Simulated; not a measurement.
# LaTi6N8: results and run times by method

The system is a supercell of composition LaTi6N8. A run at the r²SCAN level (15 atoms, 4×4×4 k mesh) took 12 s, on 8 threads of an Arm Neoverse V2. Every run below took under a minute.

Cell: 15 atoms, edges of 6.006 Å, angles of 60°, 10.21 Å³ per atom. Single points with forces, run with an electronic-structure code. Settings: a 4×4×4 k mesh; no spin polarisation. Each one ran with 8 threads of an Arm Neoverse V2.

| Method | Basis | Gap (eV) | Largest force (eV/Å) | Wall time |
| --- | --- | --- | --- | --- |
| LDA | PAW (an earlier set), 420 eV | none | 0.301 | 6.1 s |
| PBEsol | PAW (an earlier set), 420 eV | none | 0.117 | 6.1 s |
| r²SCAN | PAW (an earlier set), 500 eV | none | 0.163 | 12 s |

No ratio to LDA is drawn for r²SCAN, since the runs differ in settings.

The r²SCAN run was launched with `dft run input.yaml --threads 8 --pin off --max-ram 19783MiB --backend cpu --events-out ev --progress --plain --runs-dir out`.

Times are wall-clock times, each measured once on a shared host, where other jobs can slow it. The program was a development build of December 2026, and later builds may differ in speed. The results hold for the settings shown, and need not be converged.
